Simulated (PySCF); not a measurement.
# TbH2S2 at 2 levels of theory: results, times and hardware

TbH2S2 has 5 atoms, and is taken here with a charge of +1 and with spin multiplicity 1. A run at the TPSSh level (79 basis functions) finished in 4.4 s in PySCF, on 2 threads of an Arm Neoverse V1, building on an earlier run. Every run below took under ten seconds.

Neighbour distances: Tb–S 2.49 Å, S–H 1.36 Å. Single points with forces, run with PySCF 2.14.0. Settings: Tb lcecp-1-SVP with ECP54, S def2-SVP, H def2-SVP (79 functions); density fitting; 8 f electrons in the core, outside the multiplicity; started from an earlier run. Hardware for each run: 2 threads of an Arm Neoverse V1.

| Method | Energy (hartree) | HOMO–LUMO gap (eV) | Wall time |
| --- | --- | --- | --- |
| PBE | −833.32851 | 2.90 | 3.4 s |
| TPSSh | −833.69782 | 3.85 | 4.4 s |

No ratio is drawn from the two times, because of a start from an earlier run.

The TPSSh run was launched with `OMP_NUM_THREADS=2 python run.py`.

Each time is the wall time of a single run on a shared host, where other jobs can slow it. The results hold for the settings shown, and need not be converged.
